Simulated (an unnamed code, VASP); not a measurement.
# InBAs2: results and run times by method

The system is a crystal of composition InBAs2. A run at the HSE06 level (8 atoms, 4×4×2 k mesh) needed 3.0 min in the unnamed code, on 4 threads of an Arm Neoverse V1.

Cell: 8 atoms, space group Cm, edges of 6.534, 6.534 and 6.881 Å, angles of 97.9°, 97.9° and 33.5°, 20.08 Å³ per atom. Single points with forces, stress and bands on a path, run with the unnamed code. Settings: no spin polarisation. Each one ran with 4 threads of an Arm Neoverse V1.
- PBE (plane waves to 420 eV with PAW; 8×8×4 mesh): 31 s; no gap, pressure 2.0 GPa, largest force 0.212 eV/Å
- r²SCAN (plane waves to 500 eV with PAW; 8×8×4 mesh): 48 s; gap 0.15 eV, pressure 0.0 GPa, largest force 0.013 eV/Å
- HSE06 (plane waves to 420 eV with PAW; 4×4×2 mesh): 3.0 min; gap 0.56 eV, pressure −0.7 GPa, largest force 0.074 eV/Å

No ratio to PBE is drawn for r²SCAN or HSE06, since the runs differ in settings.

Starting cell: 8 atoms, space group Cm, edges of 6.571, 6.571 and 6.960 Å, angles of 97.8°, 97.8° and 33.5°, 20.55 Å³ per atom. Relaxation of cell and atoms, computed with VASP 6.6.1. Settings: plane waves to 550 eV with PAW (As, B, In_d); a 6×6×4 k mesh; no spin polarisation. r²SCAN result: relaxed volume 20.09 Å³/atom, gap 0.15 eV.

The HSE06 run was launched with `dft run input.yaml --threads 4 --pin off --max-ram 6451MiB --backend cpu --events-out ev --progress --plain --runs-dir out`.

Each time is the wall time of a single run on a shared host, where other jobs can slow it. The unnamed code was a development build of December 2026, and later builds may differ in speed. Gaps are read on the k mesh, which can miss the band edges. Results belong to these settings; their convergence is not shown here.
